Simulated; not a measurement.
# LiAsF6: results and run times by method

The system is a crystal of composition LiAsF6. A run at the HSE06 level (8 atoms, 4×4×4 k mesh) finished in 78 s, on 4 threads of an Arm Neoverse V1. Every run below took under five minutes.

Cell: 8 atoms, space group R-3, edges of 5.209 Å, angles of 56.7°, 11.53 Å³ per atom. Single points with forces, stress and bands on a path, computed with an electronic-structure code. Settings: no spin polarisation. Each run used 4 threads of an Arm Neoverse V1.
- PBE (plane waves to 420 eV with PAW; 6×6×6 mesh): 4.2 s; gap 5.87 eV, pressure 6.4 GPa, largest force 0.636 eV/Å
- r²SCAN (plane waves to 500 eV with PAW; 6×6×6 mesh): 6.3 s; gap 6.73 eV, pressure 0.0 GPa, largest force 0.002 eV/Å
- HSE06 (plane waves to 420 eV with PAW; 4×4×4 mesh): 78 s; gap 8.38 eV, pressure −0.1 GPa, largest force 0.272 eV/Å
- PBE0 (plane waves to 420 eV with PAW; 4×4×4 mesh): 78 s; gap 9.16 eV, pressure 0.0 GPa, largest force 0.264 eV/Å

No ratio to PBE is drawn for r²SCAN, HSE06 or PBE0, since the runs differ in settings.

Starting cell: 8 atoms, space group R-3, edges of 5.272 Å, angles of 57.5°, 12.22 Å³ per atom. Relaxation of cell and atoms, run with an electronic-structure code. Settings: plane waves to 500 eV with PAW; a 6×6×6 k mesh; no spin polarisation. r²SCAN+rVV10 took 55 s on 4 threads of an Arm Neoverse V1. Result: relaxed volume 10.99 Å³/atom, gap 6.74 eV.

The HSE06 run was launched with `dft run input.yaml --threads 4 --pin off --max-ram 5529MiB --backend cpu --events-out ev --progress --plain --runs-dir out`.

Each time is the wall time of a single run on a shared host, where other jobs can slow it. The times of the program are those of a development build of December 2026. Gaps are read on the k mesh, which can miss the band edges. Results belong to these settings; their convergence is not shown here.
